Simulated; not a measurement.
# The cost of calculations on AlHOCl

AlHOCl has 4 atoms, and is taken here as neutral and with spin multiplicity 2. A run at the CCSD(T)/def2-QZVPP level (227 basis functions) took 16 s, on one NVIDIA H100 GPU and 4 threads of an AMD EPYC 7R13 (Zen 3). Every run below took under a minute.

Neighbour distances: Al–Cl 2.12 Å, Al–O 1.69 Å, O–H 0.96 Å. The geometry need not be a minimum. Single points, run with an electronic-structure code. Settings: unrestricted.

| Method | Basis | Energy (hartree) | Correlation energy (hartree) | Wall time | Hardware | Notes |
| --- | --- | --- | --- | --- | --- | --- |
| LDA | def2-TZVPP (129 functions) | −775.52083 | – | 0.86 s | 4 threads, AMD EPYC 7R13 (Zen 3) |  |
| PBE-D4 | def2-TZVPP (129 functions) | −778.19856 | – | 1.1 s | 4 threads, AMD EPYC 7R13 (Zen 3) |  |
| B97M-V | def2-TZVPP (129 functions) | −778.39350 | – | 2.9 s | 4 threads, AMD EPYC 7R13 (Zen 3) |  |
| r²SCAN-D4 | def2-TZVPP (129 functions) | −778.50984 | – | 2.2 s | 4 threads, AMD EPYC 7R13 (Zen 3) |  |
| B3LYP-D4 | def2-TZVPP (129 functions) | −778.64125 | – | 1.5 s | 4 threads, AMD EPYC 7R13 (Zen 3) |  |
| PBE0-D4 | def2-TZVPP (129 functions) | −778.25607 | – | 1.6 s | 4 threads, AMD EPYC 7R13 (Zen 3) |  |
| ωB97M-V | def2-TZVPP (129 functions) | −778.53743 | – | 3.3 s | 4 threads, AMD EPYC 7R13 (Zen 3) |  |
| B2PLYP | def2-TZVPP (129 functions) | −778.30857 | – | 1.7 s | 4 threads, AMD EPYC 7R13 (Zen 3) | 11 frozen orbitals |
| RPA@PBE | def2-TZVPP (129 functions) | −777.76593 | −0.77861 | 1.9 s | 4 threads, AMD EPYC 7R13 (Zen 3) | 11 frozen orbitals |
| CCSD(T) | def2-TZVPP (129 functions) | −777.54685 | −0.52196 | 11 s | 4 threads, AMD EPYC 7R13 (Zen 3) | 11 frozen orbitals |
| CCSD(T) | def2-QZVPP (227 functions) | −777.61515 | −0.56643 | 16 s | 1 × NVIDIA H100 + 4 threads, AMD EPYC 7R13 (Zen 3) | 11 frozen orbitals |

No ratio to PBE-D4/def2-TZVPP is drawn for the higher levels, because of different hardware or settings or searches for a lower state. A busy host probably lengthened the run of CCSD(T)/def2-QZVPP.

The CCSD(T)/def2-QZVPP run was launched with `dft run in.yaml --threads 4 --pin off --events-out ev --progress --plain --max-ram 66560MiB --backend cuda --devices 0, --max-vram 37GiB`.

Times are wall-clock times, each measured once on a host shared with other jobs, which makes it rough. Other jobs may have used the GPU too. The program was a development build of December 2026, and later builds may differ in speed. Unless noted, its times include a search for a lower state from other starts. The results hold for the settings shown, and need not be converged.
